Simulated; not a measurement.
# Timings for C3H10FNSi: PBE and PBE0

C3H10FNSi (SMILES CCC(N)(F)[SiH3]) has 16 atoms, and is taken here as neutral and with spin multiplicity 1. A geometry optimisation at the PBE0/6-31G* level (114 basis functions) took 24 s, on 2 threads of an Intel Xeon Platinum 8488C (Sapphire Rapids). Every run below took under a minute.

Neighbour distances at the start include: Si–C 1.89 Å, C–F 1.38 Å, C–N 1.40 Å, C–C 1.53 to 1.56 Å. Geometry optimisations, run with an electronic-structure code.

| Method | Basis | Energy (hartree) | Dipole (D) | Wall time | Hardware |
| --- | --- | --- | --- | --- | --- |
| PBE-D4 | cc-pVDZ (138 functions) | −563.95177 | 1.35 | 38 s | 2 threads, Arm Neoverse V1 |
| PBE0 | 6-31G* (114 functions) | −563.96562 | 1.18 | 24 s | 2 threads, Intel Xeon Platinum 8488C (Sapphire Rapids) |

No cost ratio is given, since the runs differ in hardware and settings.

The PBE0/6-31G* run was launched with `dft run input.yaml --threads 2 --pin off --max-ram 3072MiB --backend cpu --events-out ev --progress --plain --runs-dir out`.

Times are wall-clock times, each measured once on a shared host, where other jobs can slow it. The program was a development build of December 2026, and later builds may differ in speed. Unless noted, its times include a search for a lower state from other starts. The results hold for the settings shown, and need not be converged.
